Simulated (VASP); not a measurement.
# How long does r²SCAN take for Rh?

The system is a crystal of composition Rh. A relaxation of cell and atoms at the r²SCAN level (3 atoms, 6×6×4 k mesh) finished in 9.6 min in VASP, with 1 MPI rank on an Intel Xeon 6975P-C (Granite Rapids). Every run below took under ten minutes.

Starting cell: 3 atoms, space group P3_121, edges of 3.501, 3.501 and 3.972 Å, angles of 90°, 90° and 120°, 14.06 Å³ per atom. Relaxations of cell and atoms, computed with VASP 6.6.1. Settings: a 6×6×4 k mesh; no spin polarisation.

| Method | Basis | Relaxed volume (Å³/atom) | Gap (eV) | Wall time | Hardware |
| --- | --- | --- | --- | --- | --- |
| PBEsol | PAW (Rh_pv), 500 eV | 15.57 | none | 4.4 min | 1 MPI rank, Intel Xeon (Emerald Rapids) |
| r²SCAN | PAW (Rh_pv), 600 eV | 15.91 | none | 9.6 min | 1 MPI rank, Intel Xeon 6975P-C (Granite Rapids) |

No ratio is drawn from the two times, since the runs differ in hardware and settings. The time of r²SCAN includes a first step with PBE, which took 9.3 s. A busy host probably lengthened the run of r²SCAN.

Each step of the r²SCAN run was launched with `mpirun -np 1 vasp_std > vasp.out`.

Each time is the wall time of a single run on a shared host, where other jobs can slow it. The results hold for the settings shown, and need not be converged.
